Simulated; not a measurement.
# What PBE and CCSD(T) cost for BGeH3S

BGeH3S (SMILES [BH]1[S][GeH2]1) has 6 atoms, and is taken here as neutral and with spin multiplicity 1. A run at the CCSD(T)/def2-TZVPP level (163 basis functions) finished in 39 s, on 2 threads of an Arm Neoverse V1. Every run below took under a minute.

Neighbour distances include: Ge–S 2.31 Å, B–Ge 2.00 Å, B–S 1.74 Å, Ge–H 1.53 Å. Single points, computed with an electronic-structure code. Settings: def2-TZVPP (163 functions). Each run used 2 threads of an Arm Neoverse V1.

| Method | Energy (hartree) | Correlation energy (hartree) | HOMO–LUMO gap (eV) | Wall time | Notes |
| --- | --- | --- | --- | --- | --- |
| PBE-D4 | −2501.34654 | – | – | 2.0 s |  |
| r²SCAN-D4 | −2501.82025 | – | – | 5.0 s |  |
| B3LYP-D4 | −2501.94787 | – | – | 3.0 s |  |
| PBE0-D4 | −2501.43797 | – | 5.44 | 2.8 s |  |
| ωB97M-V | −2501.71357 | – | – | 10 s |  |
| CCSD(T) | −2499.92900 | −0.58326 | – | 39 s | 15 frozen orbitals |

At the same numerical settings on the same kind of machine, r²SCAN-D4 took about 2.5 times as long as PBE-D4, ωB97M-V about 5.1 times and CCSD(T) about 20 times.

The CCSD(T) run was launched with `dft run in.yaml --threads 2 --pin off --events-out ev --progress --plain --max-ram 4352MiB`.

Times are wall-clock times, each measured once on a host shared with other jobs, which makes it rough. The program was a development build of December 2026, and later builds may differ in speed. Unless noted, its times include a search for a lower state from other starts. The results hold for the settings shown, and need not be converged.
